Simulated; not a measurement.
# Timings for GaN2H7O: PBE and PBE0

GaN2H7O has 11 atoms, and is taken here as neutral and with spin multiplicity 1. A geometry optimisation at the PBE0-D4/def2-SVP level (109 basis functions) needed 52 s, on 2 threads of an Arm Neoverse V1.

Neighbour distances at the start include: Ga–O 1.79 Å, Ga–N 1.80 to 1.82 Å, O–H 0.96 Å, N–H 1.01 Å. No bond of normal length joins GaN2H5O and H2, which come within 2.22 Å. Geometry optimisation, run with an electronic-structure code. Settings: def2-SVP (109 functions). PBE0-D4 took 52 s on 2 threads of an Arm Neoverse V1. Result: energy −2112.97760 hartree, dipole 2.39 D.

Neighbour distances at the start include: Ga–O 1.80 Å, Ga–N 1.83 to 1.84 Å, O–H 0.97 Å, N–H 1.02 Å. No bond of normal length joins GaN2H5O and H2, which come within 2.21 Å. Geometry optimisation, run with an electronic-structure code. Settings: def2-SVP (109 functions). PBE took 19 s on 4 threads of an Arm Neoverse V1. Result: energy −2112.92114 hartree, dipole 2.08 D.

The PBE0-D4 run was launched with `dft run input.yaml --threads 2 --pin off --max-ram 3072MiB --backend cpu --events-out ev --progress --plain --runs-dir out`.

Each time is the wall time of a single run on a host shared with other jobs, which makes it rough. The times of the program are those of a development build of December 2026. Unless noted, its times include a search for a lower state from other starts. The results hold for the settings shown, and need not be converged.
